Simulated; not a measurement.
# How long does r²SCAN take for C2H8Sn?

C2H8Sn (SMILES C.[CH2]=[SnH2]) has 11 atoms, and is taken here as neutral and with spin multiplicity 1. A run at the r²SCAN-D4/def2-SVP level (94 basis functions) finished in 3.6 s, on 2 threads of an AMD EPYC (Zen 3). Every run below took under ten seconds.

Neighbour distances: Sn–C 2.02 Å, Sn–H 1.71 Å, C–H 1.08 to 1.09 Å. No bond of normal length joins CH4 and CH4Sn, which come within 3.13 Å. Single points, run with an electronic-structure code. Hardware for each run: 2 threads of an AMD EPYC (Zen 3).
- r²SCAN-D4 (def2-SVP, 94 functions; no search from other starts; core potential): 3.6 s; energy −295.17705 hartree
- HF (STO-3G, 45 functions): 1.4 s; energy −6042.62197 hartree

No cost ratio is given, since the runs differ in settings.

The r²SCAN-D4/def2-SVP run was launched with `dft run input.yaml --threads 2 --pin off --max-ram 4350MiB --events-out events.jsonl --progress --plain --runs-dir runs`.

Each time is the wall time of a single run on a host shared with other jobs, which makes it rough. The times of the program are those of a development build of December 2026. Unless noted, its times include a search for a lower state from other starts. The results hold for the settings shown, and need not be converged.
